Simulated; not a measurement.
Timings for GaH2Se: PBE, CCSD(T) and more

GaH2Se has 4 atoms, and is taken here as neutral and with spin multiplicity 2. A run at the CCSD(T)/def2-TZVPP level (124 basis functions) finished in 31 s, on 2 threads of an Arm Neoverse V1. Every run below took under a minute.

Neighbour distances: Ga–Se 2.78 Å, Se–H 1.48 Å. Single points, run with an electronic-structure code. Settings: def2-TZVPP (124 functions); unrestricted. Each run used 2 threads of an Arm Neoverse V1.

Method     Energy (hartree)  Correlation energy (hartree)  Wall time  Notes
PBE-D4     −4326.91697       –                             6.5 s
r²SCAN-D4  −4327.54015       –                             13 s
B3LYP-D4   −4327.66362       –                             8.5 s
PBE0-D4    −4327.02880       –                             6.0 s
ωB97M-V    −4327.31689       –                             31 s
CCSD(T)    −4324.73314       −0.51192                      31 s       18 frozen orbitals

No ratio to PBE-D4 is drawn for the higher levels, because of different settings or searches for a lower state.

The CCSD(T) run was launched with:
    dft run in.yaml --threads 2 --pin off --events-out ev --progress --plain --max-ram 4352MiB

Times are wall-clock times, each measured once on a shared host, where other jobs can slow it. The program was a development build of December 2026, and later builds may differ in speed. Unless noted, its times include a search for a lower state from other starts. Results belong to these settings; their convergence is not shown here.
